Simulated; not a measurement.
# C6H5N3 at 3 levels of theory: results, times and hardware

C6H5N3 (SMILES Cc1cc(C#N)ncn1) has 14 atoms, and is taken here as neutral and with spin multiplicity 1. A run at the CCSD(T)/def2-SVP level (151 basis functions) finished in 87 s, on 2 threads of an Arm Neoverse V2. Every run below took under five minutes.

Neighbour distances: C–N 1.16 to 1.34 Å, C–C 1.40 to 1.50 Å, C–H 1.09 to 1.10 Å. Single points, run with an electronic-structure code. Each run used 2 threads of an Arm Neoverse V2.
- MP2 (def2-TZVPP, 349 functions; 9 frozen orbitals): 22 s; energy −395.11041 hartree, correlation energy −1.51190 hartree
- CCSD(T) (def2-SVP, 151 functions; 9 frozen orbitals): 87 s; energy −394.49235 hartree, correlation energy −1.33759 hartree

No ratio is drawn from the two times, since the runs differ in settings.

Another geometry was used too. Neighbour distances: C–N 1.14 to 1.33 Å, C–C 1.39 to 1.49 Å, C–H 1.08 to 1.09 Å. Single point, run with an electronic-structure code. Settings: def2-SVP (151 functions); no search from other starts. r²SCAN-D4 took 3.9 s on 2 threads of an Arm Neoverse V2. Result: energy −395.36122 hartree, HOMO–LUMO gap 3.58 eV.

The CCSD(T)/def2-SVP run was launched with `dft run input.yaml --threads 2 --pin off --max-ram 5220MiB --events-out events.jsonl --progress --plain --runs-dir runs`.

Times are wall-clock times, each measured once on a shared host, where other jobs can slow it. The times of the program are those of a development build of December 2026. Unless noted, its times include a search for a lower state from other starts. The results hold for the settings shown, and need not be converged.
